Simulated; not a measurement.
# CH7AlO: results and run times by method

CH7AlO has 10 atoms, and is taken here as neutral and with spin multiplicity 1. A run at the CCSD(T)/def2-TZVPP level (202 basis functions) needed 47 s, on 2 threads of an Arm Neoverse V1. Every run below took under a minute.

Neighbour distances include: Al–O 2.04 Å, Al–C 1.97 Å, Al–H 1.60 to 1.61 Å, O–H 0.96 Å. Single points, run with an electronic-structure code. Each one ran with 2 threads of an Arm Neoverse V1.

| Method | Basis | Energy (hartree) | Correlation energy (hartree) | HOMO–LUMO gap (eV) | Wall time | Notes |
| --- | --- | --- | --- | --- | --- | --- |
| LDA | def2-TZVPP (202 functions) | −358.01421 | – | – | 1.1 s |  |
| PBE-D4 | def2-TZVPP (202 functions) | −359.75467 | – | – | 1.9 s |  |
| B97M-V | def2-TZVPP (202 functions) | −359.96542 | – | – | 8.5 s |  |
| r²SCAN-D4 | def2-TZVPP (202 functions) | −359.94724 | – | – | 4.3 s |  |
| B3LYP-D4 | def2-TZVPP (202 functions) | −360.08207 | – | – | 2.4 s |  |
| PBE0-D4 | def2-TZVPP (202 functions) | −359.79161 | – | 6.80 | 2.4 s |  |
| ωB97M-V | def2-TZVPP (202 functions) | −359.95897 | – | – | 9.0 s |  |
| PBE-QIDH | def2-TZVPP (202 functions) | −359.68820 | – | – | 4.7 s | 7 frozen orbitals |
| MP2 | def2-QZVPP (394 functions) | −359.38211 | −0.57522 | – | 17 s | 7 frozen orbitals |
| RPA@PBE | def2-TZVPP (202 functions) | −359.67873 | −0.91891 | – | 4.4 s | 7 frozen orbitals |
| CCSD(T) | def2-TZVPP (202 functions) | −359.38554 | −0.59187 | – | 47 s | 7 frozen orbitals |

At the same numerical settings on the same kind of machine, PBE-QIDH/def2-TZVPP took about 2.5 times as long as PBE-D4/def2-TZVPP, RPA@PBE/def2-TZVPP about 2.4 times and CCSD(T)/def2-TZVPP about 25 times. No ratio to PBE-D4/def2-TZVPP is drawn for MP2/def2-QZVPP, since the runs differ in settings.

The CCSD(T)/def2-TZVPP run was launched with `dft run in.yaml --threads 2 --pin off --events-out ev --progress --plain --max-ram 4352MiB`.

Times are wall-clock times, each measured once on a host shared with other jobs, which makes it rough. The program was a development build of December 2026, and later builds may differ in speed. Unless noted, its times include a search for a lower state from other starts. Results belong to these settings; their convergence is not shown here.
